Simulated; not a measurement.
# The cost of calculations on Ga48N46Se2

The system is a supercell of composition Ga48N46Se2 with a charge of +2 per cell. A run at the HSE06 level (96 atoms, 1×1×1 shifted k mesh) finished in 38 s, on one NVIDIA GB200 GPU and 8 threads of an Arm Neoverse V2. Every run below took under a minute.

Cell: 96 atoms, edges of 9.548, 11.025 and 10.371 Å, angles of 90°, 11.37 Å³ per atom. Single points with forces, populations and analysis of states, computed with an electronic-structure code. Settings: a 1×1×1 shifted k mesh; no spin polarisation; symmetry off. Each run used one NVIDIA GB200 GPU and 8 threads of an Arm Neoverse V2.
- r²SCAN (plane waves to 500 eV with PAW): 4.4 s; gap 3.47 eV, largest force 0.092 eV/Å
- HSE06 (plane waves to 420 eV with PAW): 38 s; gap 4.32 eV, largest force 0.141 eV/Å

No ratio is drawn from the two times, since the runs differ in settings.

The HSE06 run was launched with `dft run in.yaml --threads 8 --pin off --max-ram 118750MiB --runs-dir r --events-out ev --progress --plain --backend cuda --devices 0, --max-vram 170GiB`.

Each time is the wall time of a single run on a host shared with other jobs, which makes it rough. Other jobs may have used the GPU too. The times of the program are those of a development build of December 2026. Gaps lie between the cell's highest filled and lowest empty level on the k mesh. Results belong to these settings; their convergence is not shown here.
